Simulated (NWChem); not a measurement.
# C3H3NO: results and run times by method

C3H3NO (SMILES O=C1C=CN1) has 8 atoms, and is taken here as neutral and with spin multiplicity 1. A run at the MP2/6-31G level (51 basis functions) took 13 s in NWChem, on 1 thread of an AMD EPYC 9R14 (Zen 4).

Neighbour distances include: C–O 1.19 Å, C–N 1.43 Å, C–C 1.34 to 1.50 Å, N–H 1.01 Å. Single points with forces, computed with NWChem 7.3.0. Each run used 1 thread of an AMD EPYC 9R14 (Zen 4).
- HF (def2-SVP, 85 functions): 13 s; energy −244.40401 hartree, HOMO–LUMO gap 12.28 eV, dipole 4.02 D
- PBE0 (def2-SVP, 85 functions): 29 s; energy −245.57072 hartree, dipole 3.33 D
- MP2 (6-31G, 51 functions; 5 frozen orbitals): 13 s; energy −244.95063 hartree, correlation energy −0.48775 hartree

No ratio to HF/def2-SVP is drawn for PBE0/def2-SVP or MP2/6-31G, since the runs differ in settings.

The MP2/6-31G run was launched with `nwchem test.nw > test.out`.

Each time is the wall time of a single run on a host shared with other jobs, which makes it rough. The results hold for the settings shown, and need not be converged.
